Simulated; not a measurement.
# The cost of calculations on Cu2Sn3

Cu2Sn3 has 5 atoms, and is taken here with a charge of +1 and with spin multiplicity 2. A run at the CCSD(T)/def2-SVP level (140 basis functions) finished in 2.4 min, on 4 threads of an Arm Neoverse V2, building on an earlier run. Every run below took under five minutes.

Neighbour distances: Sn–Sn 2.88 to 3.26 Å, Cu–Sn 2.53 to 2.54 Å. Single points, computed with an electronic-structure code. Settings: unrestricted; no search from other starts; core potential; started from an earlier run. Hardware for each run: 4 threads of an Arm Neoverse V2.

| Method | Basis | Energy (hartree) | Correlation energy (hartree) | Wall time | Notes |
| --- | --- | --- | --- | --- | --- |
| PBE-D4 | def2-TZVP (240 functions) | −3923.40020 | – | 14 s | also forces |
| revPBE-D4 | def2-TZVP (240 functions) | −3923.83402 | – | 13 s |  |
| r²SCAN-D4 | def2-TZVP (240 functions) | −3924.07603 | – | 51 s |  |
| HF | def2-TZVP (240 functions) | −3917.80125 | – | 22 s |  |
| PBE0-D4 | def2-TZVP (240 functions) | −3923.39213 | – | 18 s |  |
| B2PLYP | def2-TZVP (240 functions) | −3922.62833 | – | 28 s | 30 frozen orbitals |
| MP2 | def2-TZVP (240 functions) | −3919.59436 | −1.79312 | 25 s | 30 frozen orbitals |
| CCSD(T) | def2-SVP (140 functions) | −3918.23116 | −0.90224 | 2.4 min | 30 frozen orbitals |

No ratio to PBE-D4/def2-TZVP is drawn for the higher levels, since the runs differ in settings.

The CCSD(T)/def2-SVP run was launched with `dft run in.yaml --threads 4 --pin off --events-out ev --progress --plain --max-ram 4787MiB`.

Each time is the wall time of a single run on a shared host, where other jobs can slow it. The program was a development build of December 2026, and later builds may differ in speed. Results belong to these settings; their convergence is not shown here.
